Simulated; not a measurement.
# GeSi2H4F at 2 levels of theory: results, times and hardware

GeSi2H4F (SMILES [F][Ge](=[SiH+])[SiH3]) has 8 atoms, and is taken here with a charge of +1 and with spin multiplicity 1. A run at the r²SCAN-D4/def2-SVP level (102 basis functions) finished in 0.97 s, on 2 threads of an Intel Xeon 6975P-C (Granite Rapids). Every run below took under ten seconds.

Neighbour distances: Ge–Si 2.53 to 2.59 Å, Ge–F 1.80 Å, Si–H 1.47 to 1.51 Å. Single points, run with an electronic-structure code. Hardware for each run: 2 threads of an Intel Xeon 6975P-C (Granite Rapids).

| Method | Basis | Energy (hartree) | HOMO–LUMO gap (eV) | Wall time | Notes |
| --- | --- | --- | --- | --- | --- |
| r²SCAN-D4 | def2-SVP (102 functions) | −2757.28355 | 2.38 | 0.97 s | no search from other starts |
| HF | STO-3G (45 functions) | −2723.09344 | – | 0.20 s |  |

No cost ratio is given, since the runs differ in settings.

The r²SCAN-D4/def2-SVP run was launched with `dft run input.yaml --threads 2 --pin off --max-ram 4350MiB --events-out events.jsonl --progress --plain --runs-dir runs`.

Times are wall-clock times, each measured once on a host shared with other jobs, which makes it rough. The times of the program are those of a development build of December 2026. Unless noted, its times include a search for a lower state from other starts. The results hold for the settings shown, and need not be converged.
